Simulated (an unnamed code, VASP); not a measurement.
# Timings for AlBN2: PBE, G₀W₀@PBE and more

The system is a crystal of composition AlBN2. A run at the G₀W₀@PBE level (4 atoms, 4×4×4 k mesh) needed 62 s in the unnamed code, on 2 threads of an Arm Neoverse V1.

Cell: 4 atoms, space group P-4m2, edges of 2.800, 2.800 and 4.113 Å, angles of 90°, 8.06 Å³ per atom. Single points, computed with the unnamed code. Settings: no spin polarisation.

| Method | Basis | k mesh | Gap (eV) | Pressure (GPa) | Largest force (eV/Å) | Correlation energy (eV/atom) | Wall time | Hardware | Notes |
| --- | --- | --- | --- | --- | --- | --- | --- | --- | --- |
| PBE | PAW, 420 eV | 10×10×6 | 3.07 | 4.7 | 0.262 | – | 2.9 s | 2 threads, Arm Neoverse V1 | also forces, stress and bands on a path |
| r²SCAN | PAW, 500 eV | 8×8×6 | 3.63 | 0.0 | 0.002 | – | 3.3 s | 2 threads, Arm Neoverse V1 | also forces and stress |
| HSE06 | PAW, 420 eV | 6×6×4 | 4.38 | −2.2 | 0.157 | – | 29 s | 2 threads, Arm Neoverse V1 | also forces, stress, bands on a path and fields on a grid |
| PBE0 | PAW, 420 eV | 6×6×4 | 5.13 | −2.3 | 0.142 | – | 29 s | 2 threads, Arm Neoverse V1 | also forces, stress, bands on a path and fields on a grid |
| RPA@PBE | norm-conserving potentials, 1240 eV | 4×4×4 | – | – | – | −6.917 | 2.2 min | 1 × NVIDIA H100 + 2 threads, AMD EPYC 7R13 (Zen 3) | response to 267 eV, extrapolated; also fields on a grid |
| G₀W₀@HSE06 | PAW, 420 eV | 4×4×4 | 5.02 | – | – | – | 45 s | 2 threads, Arm Neoverse V1 | 121 empty bands; screening to 140 eV; contour deformation |
| G₀W₀@LDA | PAW, 420 eV | 4×4×4 | 4.48 | – | – | – | 18 s | 2 threads, Arm Neoverse V1 | 121 empty bands; screening to 140 eV; contour deformation |
| G₀W₀@PBE | PAW, 420 eV | 4×4×4 | 4.59 | – | – | – | 62 s | 2 threads, Arm Neoverse V1 | 222 empty bands; screening to 210 eV; contour deformation |

No ratio to PBE is drawn for the higher levels, since the runs differ in hardware or settings. The 5.02 eV of G₀W₀@HSE06 is a quasiparticle gap; its starting point has 4.39 eV.

The cell is the same as above. Single points with forces and stress, run with VASP 6.6.1. Settings: a 6×6×4 k mesh; no spin polarisation.

| Method | Basis | Gap (eV) | Pressure (GPa) | Largest force (eV/Å) | Notes |
| --- | --- | --- | --- | --- | --- |
| PBE | PAW (Al, B, N), 600 eV | 3.07 | 4.4 | 0.255 |  |
| r²SCAN | PAW (Al, B, N), 520 eV | 3.62 | 0.1 | 0.037 | also fields on a grid |
| PBE0 | PAW (Al, B, N), 520 eV | 5.15 | −2.2 | 0.143 | also fields on a grid |

Starting cell: 8 atoms, space group P-4m2, edges of 2.810, 2.810 and 8.261 Å, angles of 90°, 8.15 Å³ per atom. Relaxation of cell and atoms, computed with the unnamed code. Settings: plane waves to 500 eV with PAW; an 8×8×4 k mesh; no spin polarisation. r²SCAN took 7.5 s on 4 threads of an Intel Xeon 6975P-C (Granite Rapids). Result: relaxed volume 8.02 Å³/atom, gap 3.23 eV.

The G₀W₀@PBE run was launched with `dft run input.yaml --threads 2 --pin off --max-ram 3686MiB --backend cpu --events-out ev --progress --plain --runs-dir out`.

Each time is the wall time of a single run on a host shared with other jobs, which makes it rough. Other jobs may have used the GPU too. The times of the unnamed code are those of a development build of December 2026. Gaps are read on the k mesh, which can miss the band edges. The results hold for the settings shown, and need not be converged.
